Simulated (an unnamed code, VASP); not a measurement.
How long does r²SCAN take for LuAlTe3?

The system is a crystal of composition LuAlTe3. A relaxation of cell and atoms at the r²SCAN+rVV10 level (10 atoms, 4×4×4 k mesh) finished in 3.7 min in the unnamed code, on 4 threads of an Arm Neoverse V1.

Starting cell: 10 atoms, space group R3c, edges of 7.678 Å, angles of 56.8°, 29.64 Å³ per atom. Relaxation of cell and atoms, computed with the unnamed code. Further output: fields on a grid. Settings: plane waves to 500 eV with PAW; a 4×4×4 k mesh; no spin polarisation. r²SCAN+rVV10 took 3.7 min on 4 threads of an Arm Neoverse V1. Result: relaxed volume 30.13 Å³/atom, gap 1.10 eV.

The cell is the same as at the start above. Single point with forces and stress, computed with VASP 6.6.1. Settings: plane waves to 600 eV with PAW (Al, Lu, Te); a 4×4×4 k mesh; no spin polarisation; PBEsol. Result: gap 0.78 eV, pressure 0.2 GPa, largest force 0.012 eV/Å.

The r²SCAN+rVV10 run was launched with:
    dft run input.yaml --threads 4 --pin off --max-ram 4608MiB --backend cpu --events-out ev --progress --plain --runs-dir out

Times are wall-clock times, each measured once on a host shared with other jobs, which makes it rough. The times of the unnamed code are those of a development build of December 2026. Gaps are read on the k mesh, which can miss the band edges. Results belong to these settings; their convergence is not shown here.
